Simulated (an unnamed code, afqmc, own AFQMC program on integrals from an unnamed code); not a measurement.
The cost of calculations on B2H2

B2H2 has 4 atoms, and is taken here with a charge of +1 and with spin multiplicity 4, which need not be its ground state. A run at the full CI/cc-pVDZ level (38 basis functions) finished in 98 s in the unnamed code, on one NVIDIA H100 GPU and 1 thread of an AMD EPYC 7R13 (Zen 3).

Neighbour distances: B–B 1.59 Å, B–H 1.20 Å. Single points, computed with the unnamed code. Settings: cc-pVDZ (38 functions).

Method   Energy (hartree)  Correlation energy (hartree)  Wall time  Hardware                                           Notes
BLYP     −50.23102         –                             0.82 s     1 thread, AMD EPYC 7R13 (Zen 3)                    unrestricted
PBE      −50.16673         –                             0.81 s     1 thread, AMD EPYC 7R13 (Zen 3)                    unrestricted
r²SCAN   −50.22449         –                             2.2 s      1 thread, AMD EPYC 7R13 (Zen 3)                    unrestricted
HF       −49.95241         –                             0.42 s     1 thread, AMD EPYC 7R13 (Zen 3)                    unrestricted
B3LYP    −50.26158         –                             0.57 s     1 thread, AMD EPYC 7R13 (Zen 3)                    unrestricted
PBE0     −50.17984         –                             0.69 s     1 thread, AMD EPYC 7R13 (Zen 3)                    unrestricted
ωB97M-V  −50.21367         –                             3.3 s      1 thread, AMD EPYC 7R13 (Zen 3)                    unrestricted
B2PLYP   −50.18684         –                             0.75 s     1 thread, AMD EPYC 7R13 (Zen 3)                    2 frozen orbitals; unrestricted
RPA@PBE  −50.18677         −0.25016                      1.3 s      1 thread, AMD EPYC 7R13 (Zen 3)                    2 frozen orbitals; unrestricted
full CI  −50.08310         –                             98 s       1 × NVIDIA H100 + 1 thread, AMD EPYC 7R13 (Zen 3)  2 frozen orbitals; restricted open-shell

No ratio to PBE is drawn for the higher levels, because of different hardware or settings or searches for a lower state.

The geometry is the same as above. Single point, computed with afqmc (an in-house AFQMC program). Settings: cc-pVTZ (88 functions); unrestricted; 7 correlated electrons; integrals made beforehand. AFQMC/HF (phaseless, with the HF trial state; statistical error 0.76 millihartree) result: energy −50.11213 hartree.

The full CI/cc-pVDZ run was launched with:
    dft run in.yaml --threads 1 --pin off --events-out ev --progress --plain --max-ram 24576MiB --backend cuda --devices 0, --max-vram 18GiB

Times are wall-clock times, each measured once on a shared host, where other jobs can slow it. Other jobs may have used the GPU too. The times of the unnamed code are those of a development build of December 2026. Unless noted, its times include a search for a lower state from other starts. Results belong to these settings; their convergence is not shown here.
